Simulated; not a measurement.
# The cost of calculations on C3H9BSi

C3H9BSi (SMILES C[SiH]1BCC1) has 14 atoms, and is taken here as neutral and with spin multiplicity 1. A run at the CCSD(T)/def2-TZVPP level (292 basis functions) took 4.3 min, on 4 threads of an Arm Neoverse V1. Every run below took under five minutes.

Neighbour distances include: Si–C 1.88 to 1.91 Å, B–Si 2.03 Å, C–C 1.56 Å, B–C 1.57 Å. Single points, run with an electronic-structure code. Hardware for each run: 4 threads of an Arm Neoverse V1.

| Method | Basis | Energy (hartree) | Correlation energy (hartree) | HOMO–LUMO gap (eV) | Dipole (D) | Wall time | Notes |
| --- | --- | --- | --- | --- | --- | --- | --- |
| PBE-D4 | def2-TZVPP (292 functions) | −433.73795 | – | 3.19 | 0.93 | 3.6 s | also forces |
| r²SCAN-D4 | def2-TZVPP (292 functions) | −433.97662 | – | 3.73 | 0.90 | 6.5 s | also forces |
| PBE0-D4 | def2-TZVPP (292 functions) | −433.79810 | – | 5.33 | – | 4.0 s |  |
| ωB97M-V | def2-TZVPP (292 functions) | −433.98670 | – | 9.41 | 0.79 | 16 s | also forces |
| ωB97X-V | def2-TZVPP (292 functions) | −434.01441 | – | 9.86 | – | 11 s |  |
| B2PLYP | def2-TZVPP (292 functions) | −433.82733 | – | – | – | 8.0 s | 9 frozen orbitals |
| MP2 | def2-QZVPP (568 functions) | −433.28035 | −0.78624 | – | – | 35 s | 9 frozen orbitals |
| CCSD(T) | def2-TZVPP (292 functions) | −433.31015 | −0.83147 | – | – | 4.3 min | 9 frozen orbitals |

With matching settings and hardware, r²SCAN-D4/def2-TZVPP took about 1.8 times as long as PBE-D4/def2-TZVPP, and ωB97M-V/def2-TZVPP about 4.4 times. No ratio to PBE-D4/def2-TZVPP is drawn for the other higher levels, since the runs differ in settings.

Neighbour distances at the start include: Si–C 1.90 to 1.94 Å, B–Si 2.04 Å, C–C 1.56 Å, B–C 1.58 Å. Geometry optimisations, run with an electronic-structure code.

| Method | Basis | Energy (hartree) | Dipole (D) | Wall time | Hardware |
| --- | --- | --- | --- | --- | --- |
| r²SCAN-D4 | def2-SVP (119 functions) | −433.71451 | 0.90 | 78 s | 1 thread, Arm Neoverse V2 |
| PBE0-D4 | def2-TZVP (215 functions) | −433.79538 | 0.85 | 41 s | 4 threads, Arm Neoverse V1 |

No ratio is drawn from the two times, since the runs differ in hardware and settings.

The CCSD(T)/def2-TZVPP run was launched with `dft run in.yaml --threads 4 --pin off --events-out ev --progress --plain --max-ram 10444MiB`.

Times are wall-clock times, each measured once on a shared host, where other jobs can slow it. The program was a development build of December 2026, and later builds may differ in speed. Unless noted, its times include a search for a lower state from other starts. The results hold for the settings shown, and need not be converged.
